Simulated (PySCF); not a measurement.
# C4H6Cl4: results and run times by method

C4H6Cl4 (SMILES ClCCC(Cl)(Cl)CCl) has 14 atoms, and is taken here as neutral and with spin multiplicity 1. A run at the PBE0/def2-SVP level (158 basis functions) finished in 11 s in PySCF, on 1 thread of an Arm Neoverse V1. Every run below took under a minute.

Neighbour distances: C–Cl 1.78 to 1.79 Å, C–C 1.52 Å, C–H 1.09 Å. NMR calculation, run with PySCF 2.14.0 (with in-house routines). Settings: pcSseg-1 (194 functions); density fitting; continuum solvent, acetonitrile. WP04 took 30 s on 1 thread of an Arm Neoverse V1. Result: mean C shielding 105.6 ppm, mean H shielding 28.34 ppm, HOMO–LUMO gap 7.13 eV.

The geometry is the same as above. Single point, computed with PySCF 2.14.0 (with in-house routines). Settings: def2-SVP (158 functions); density fitting; continuum solvent, acetonitrile. PBE0 took 11 s on 1 thread of an Arm Neoverse V1. Result: energy −1995.36718 hartree, HOMO–LUMO gap 8.58 eV, dipole 2.38 D.

Each time is the wall time of a single run on a host shared with other jobs, which makes it rough. The results hold for the settings shown, and need not be converged.
